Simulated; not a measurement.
# CH6AlFMgSi at 3 levels of theory: results, times and hardware

CH6AlFMgSi has 11 atoms, and is taken here as neutral and with spin multiplicity 1. A run at the CCSD(T)/def2-SVP level (112 basis functions) finished in 11 s, on 2 threads of an Arm Neoverse V2. Every run below took under a minute.

Neighbour distances include: Al–Si 2.56 Å, Mg–Si 2.63 Å, Mg–Al 3.27 Å, Al–F 1.78 Å. Single points, run with an electronic-structure code. Each one ran with 2 threads of an Arm Neoverse V2.
- PBE0 (def2-TZVPD, 252 functions; also forces): 11 s; energy −873.22007 hartree, HOMO–LUMO gap 5.54 eV, dipole 1.97 D
- MP2 (def2-TZVPP, 262 functions; 13 frozen orbitals): 6.6 s; energy −872.25028 hartree, correlation energy −0.84345 hartree
- CCSD(T) (def2-SVP, 112 functions; 13 frozen orbitals): 11 s; energy −871.59155 hartree, correlation energy −0.60938 hartree

No ratio to PBE0/def2-TZVPD is drawn for MP2/def2-TZVPP or CCSD(T)/def2-SVP, since the runs differ in settings.

The CCSD(T)/def2-SVP run was launched with `dft run input.yaml --threads 2 --pin off --max-ram 4350MiB --events-out events.jsonl --progress --plain --runs-dir runs`.

Each time is the wall time of a single run on a shared host, where other jobs can slow it. The times of the program are those of a development build of December 2026. Unless noted, its times include a search for a lower state from other starts. The results hold for the settings shown, and need not be converged.
